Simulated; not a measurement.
# Timings for CH3FMgSi: PBE, CCSD(T) and more

CH3FMgSi has 7 atoms, and is taken here as neutral and with spin multiplicity 1. A run at the CCSD(T)/def2-TZVPP level (178 basis functions) finished in 76 s, on 2 threads of an Arm Neoverse V1. Every run below took under five minutes.

Neighbour distances include: Si–C 1.73 Å, Mg–C 2.09 Å, C–F 1.36 Å, Si–H 1.48 to 1.49 Å. Single points, run with an electronic-structure code. Settings: def2-TZVPP (178 functions). Each run used 2 threads of an Arm Neoverse V1.

| Method | Energy (hartree) | Correlation energy (hartree) | HOMO–LUMO gap (eV) | Wall time | Notes |
| --- | --- | --- | --- | --- | --- |
| PBE-D4 | −628.87600 | – | – | 2.4 s |  |
| r²SCAN-D4 | −629.17099 | – | – | 5.5 s |  |
| B3LYP-D4 | −629.34521 | – | – | 2.8 s |  |
| PBE0-D4 | −628.91782 | – | 4.94 | 3.1 s |  |
| ωB97M-V | −629.20974 | – | – | 11 s |  |
| CCSD(T) | −628.34409 | −0.79561 | – | 76 s | 8 frozen orbitals |

At the same numerical settings on the same kind of machine, r²SCAN-D4 took about 2.3 times as long as PBE-D4, ωB97M-V about 4.6 times and CCSD(T) about 32 times.

The CCSD(T) run was launched with `dft run in.yaml --threads 2 --pin off --events-out ev --progress --plain --max-ram 4352MiB`.

Times are wall-clock times, each measured once on a host shared with other jobs, which makes it rough. The program was a development build of December 2026, and later builds may differ in speed. Unless noted, its times include a search for a lower state from other starts. Results belong to these settings; their convergence is not shown here.
